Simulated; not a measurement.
# How long does CCSD(T) take for C5H3NO2?

C5H3NO2 (SMILES N#Cc1ccoc1O) has 11 atoms, and is taken here as neutral and with spin multiplicity 1. A run at the CCSD(T)/def2-SVP level (127 basis functions) finished in 46 s, on 2 threads of an Arm Neoverse V1. Every run below took under a minute.

Neighbour distances include: C–O 1.32 to 1.38 Å, C–N 1.17 Å, C–C 1.36 to 1.45 Å, O–H 0.97 Å. Single points, run with an electronic-structure code. Each one ran with 2 threads of an Arm Neoverse V1.
- MP2 (def2-TZVPP, 290 functions; 8 frozen orbitals): 14 s; energy −396.79525 hartree, correlation energy −1.41930 hartree
- CCSD(T) (def2-SVP, 127 functions; 8 frozen orbitals): 46 s; energy −396.13992 hartree, correlation energy −1.22427 hartree

No cost ratio is given, since the runs differ in settings.

Another geometry was used too. Neighbour distances include: C–O 1.33 to 1.36 Å, C–N 1.15 Å, C–C 1.35 to 1.43 Å, O–H 0.97 Å. Single point, run with an electronic-structure code. Settings: def2-SVP (127 functions); no search from other starts. r²SCAN-D4 took 3.6 s on 2 threads of an Arm Neoverse V1. Result: energy −396.98419 hartree, HOMO–LUMO gap 4.70 eV.

The CCSD(T)/def2-SVP run was launched with `dft run input.yaml --threads 2 --pin off --max-ram 5220MiB --events-out events.jsonl --progress --plain --runs-dir runs`.

Times are wall-clock times, each measured once on a host shared with other jobs, which makes it rough. The times of the program are those of a development build of December 2026. Unless noted, its times include a search for a lower state from other starts. The results hold for the settings shown, and need not be converged.
